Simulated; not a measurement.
Nb3N3 at 7 levels of theory: results, times and hardware

Nb3N3 has 6 atoms, and is taken here as neutral and with spin multiplicity 5, which need not be its ground state. A run at the CCSD(T)/def2-SVP level (135 basis functions) took 4.9 min, on 4 threads of an Arm Neoverse V2, building on an earlier run. Every run below took under ten minutes.

Neighbour distances: Nb–Nb 2.43 to 2.80 Å, Nb–N 1.83 to 2.07 Å, N–N 1.14 Å. Single points, run with an electronic-structure code. Settings: unrestricted; no search from other starts; core potential; started from an earlier run. Hardware for each run: 4 threads of an Arm Neoverse V2.

Method     Basis                      Energy (hartree)  Correlation energy (hartree)  Wall time  Notes
LDA        def2-TZVP (213 functions)  −333.61088        –                             2.9 s
PBE-D4     def2-TZVP (213 functions)  −335.13471        –                             6.0 s
r²SCAN-D4  def2-TZVP (213 functions)  −335.21012        –                             15 s
PBE0-D4    def2-TZVP (213 functions)  −334.96763        –                             11 s
ωB97M-V    def2-TZVP (213 functions)  −334.82199        –                             89 s
MP2        def2-TZVP (213 functions)  −334.03675        −1.64344                      13 s       3 frozen orbitals
CCSD(T)    def2-SVP (135 functions)   −333.61468        −1.47098                      4.9 min    3 frozen orbitals

No ratio to PBE-D4/def2-TZVP is drawn for the higher levels, because of different settings or a start from an earlier run. ⟨S²⟩ of the unrestricted determinant reaches 8.40, against 6.00 for a pure spin state. The T1 diagnostic reaches 0.098, so coupled cluster is less dependable here than usual.

The CCSD(T)/def2-SVP run was launched with:
    dft run in.yaml --threads 4 --pin off --events-out ev --progress --plain --max-ram 4787MiB

Times are wall-clock times, each measured once on a shared host, where other jobs can slow it. The times of the program are those of a development build of December 2026. The results hold for the settings shown, and need not be converged.
